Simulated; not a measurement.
# How long does r²SCAN take for CH2CuLiOSi?

CH2CuLiOSi has 7 atoms, and is taken here as neutral and with spin multiplicity 1. A run at the r²SCAN-D4/def2-SVP level (96 basis functions) finished in 7.8 s, on 1 thread of an Intel Xeon at 2.5 GHz (Skylake/Cascade Lake). Every run below took under ten seconds.

Neighbour distances include: Cu–O 1.83 Å, Li–Cu 2.44 Å, Si–C 1.79 Å, Li–Si 2.55 Å. Single points, run with an electronic-structure code. Hardware for each run: 1 thread of an Intel Xeon at 2.5 GHz (Skylake/Cascade Lake).

| Method | Basis | Energy (hartree) | Wall time | Notes |
| --- | --- | --- | --- | --- |
| r²SCAN-D4 | def2-SVP (96 functions) | −2051.49778 | 7.8 s | no search from other starts |
| HF | STO-3G (44 functions) | −2025.58525 | 7.8 s |  |

No ratio is drawn from the two times, since the runs differ in settings.

The r²SCAN-D4/def2-SVP run was launched with `dft run input.yaml --threads 1 --pin off --max-ram 2610MiB --events-out events.jsonl --progress --plain --runs-dir runs`.

Times are wall-clock times, each measured once on a shared host, where other jobs can slow it. The times of the program are those of a development build of December 2026. Unless noted, its times include a search for a lower state from other starts. The results hold for the settings shown, and need not be converged.
